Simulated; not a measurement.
# What PBE and PBE0 cost for C6H17InS

C6H17InS has 25 atoms, and is taken here with a charge of +1 and with spin multiplicity 2. A run at the PBE0-D4/def2-TZVP level (375 basis functions) finished in 2.1 min, on 4 threads of an Arm Neoverse V2. Every run below took under five minutes.

Neighbour distances include: In–S 2.92 Å, In–C 2.20 to 2.21 Å, C–C 1.53 Å, S–H 1.35 Å. Single points, run with an electronic-structure code. Settings: def2-TZVP (375 functions); unrestricted; no search from other starts; core potential. Each run used 4 threads of an Arm Neoverse V2.

| Method | Energy (hartree) | Wall time | Notes |
| --- | --- | --- | --- |
| PBE-D4 | −826.49352 | 19 s | started from an earlier run |
| CAM-B3LYP-D4 | −826.83589 | 53 s | started from an earlier run |
| PBE0-D4 | −826.56327 | 2.1 min |  |

No ratio to PBE-D4 is drawn for CAM-B3LYP-D4 or PBE0-D4, because of different settings or a start from an earlier run.

The starting geometry is the same as above. Geometry optimisation, computed with an electronic-structure code. Settings: def2-SVP (213 functions); unrestricted; no search from other starts; core potential. r²SCAN-D4 took 3.6 min on 4 threads of an Arm Neoverse V2. Result: energy −826.50962 hartree.

The PBE0-D4/def2-TZVP run was launched with `dft run in.yaml --threads 4 --pin off --events-out ev --progress --plain --max-ram 6963MiB`.

Each time is the wall time of a single run on a host shared with other jobs, which makes it rough. The program was a development build of December 2026, and later builds may differ in speed. The results hold for the settings shown, and need not be converged.
